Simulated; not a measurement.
# How long does CCSD(T) take for B2H2O2?

B2H2O2 (SMILES OB=BO) has 6 atoms, and is taken here as neutral and with spin multiplicity 1. A run at the CCSD(T)/def2-TZVPP level (152 basis functions) finished in 25 s, on 2 threads of an Arm Neoverse V1.

Neighbour distances: B–O 1.32 Å, B–B 1.55 Å, O–H 0.96 Å. Single points, run with an electronic-structure code. Settings: def2-TZVPP (152 functions). Each run used 2 threads of an Arm Neoverse V1.

| Method | Energy (hartree) | Correlation energy (hartree) | HOMO–LUMO gap (eV) | Wall time | Notes |
| --- | --- | --- | --- | --- | --- |
| PBE-D4 | −201.16647 | – | – | 1.4 s |  |
| r²SCAN-D4 | −201.29058 | – | – | 3.1 s |  |
| B3LYP-D4 | −201.41656 | – | – | 1.7 s |  |
| PBE0-D4 | −201.16861 | – | 2.51 | 1.7 s |  |
| ωB97M-V | −201.33659 | – | – | 6.0 s |  |
| CCSD(T) | −201.00689 | −0.69881 | – | 25 s | 4 frozen orbitals |

At the same numerical settings on the same kind of machine, r²SCAN-D4 took about 2.3 times as long as PBE-D4, ωB97M-V about 4.4 times and CCSD(T) about 18 times.

The CCSD(T) run was launched with `dft run in.yaml --threads 2 --pin off --events-out ev --progress --plain --max-ram 4352MiB`.

Each time is the wall time of a single run on a shared host, where other jobs can slow it. The times of the program are those of a development build of December 2026. Unless noted, its times include a search for a lower state from other starts. The results hold for the settings shown, and need not be converged.
